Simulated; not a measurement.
# What r²SCAN and CCSD(T) cost for C2H5FGeSi

C2H5FGeSi (SMILES C#C[SiH](F)[GeH3]) has 10 atoms, and is taken here as neutral and with spin multiplicity 1. A run at the CCSD(T)/def2-SVP level (117 basis functions) finished in 11 s, on 2 threads of an Intel Xeon 6975P-C (Granite Rapids). Every run below took under a minute.

Neighbour distances include: Ge–Si 2.37 Å, Si–F 1.63 Å, Si–C 1.83 Å, C–C 1.22 Å. Single points, computed with an electronic-structure code. Hardware for each run: 2 threads of an Intel Xeon 6975P-C (Granite Rapids).
- MP2 (def2-TZVPP, 253 functions; 17 frozen orbitals): 6.3 s; energy −2543.41005 hartree, correlation energy −0.93048 hartree
- CCSD(T) (def2-SVP, 117 functions; 17 frozen orbitals): 11 s; energy −2542.71237 hartree, correlation energy −0.82243 hartree

No ratio is drawn from the two times, since the runs differ in settings.

Another geometry was used too. Neighbour distances include: Ge–Si 2.33 Å, Si–F 1.61 Å, Si–C 1.85 Å, C–C 1.20 Å. Single point, computed with an electronic-structure code. Settings: def2-SVP (117 functions); no search from other starts. r²SCAN-D4 took 1.6 s on 2 threads of an Intel Xeon 6975P-C (Granite Rapids). Result: energy −2544.93065 hartree, HOMO–LUMO gap 5.71 eV.

The CCSD(T)/def2-SVP run was launched with `dft run input.yaml --threads 2 --pin off --max-ram 5220MiB --events-out events.jsonl --progress --plain --runs-dir runs`.

Each time is the wall time of a single run on a shared host, where other jobs can slow it. The times of the program are those of a development build of December 2026. Unless noted, its times include a search for a lower state from other starts. Results belong to these settings; their convergence is not shown here.
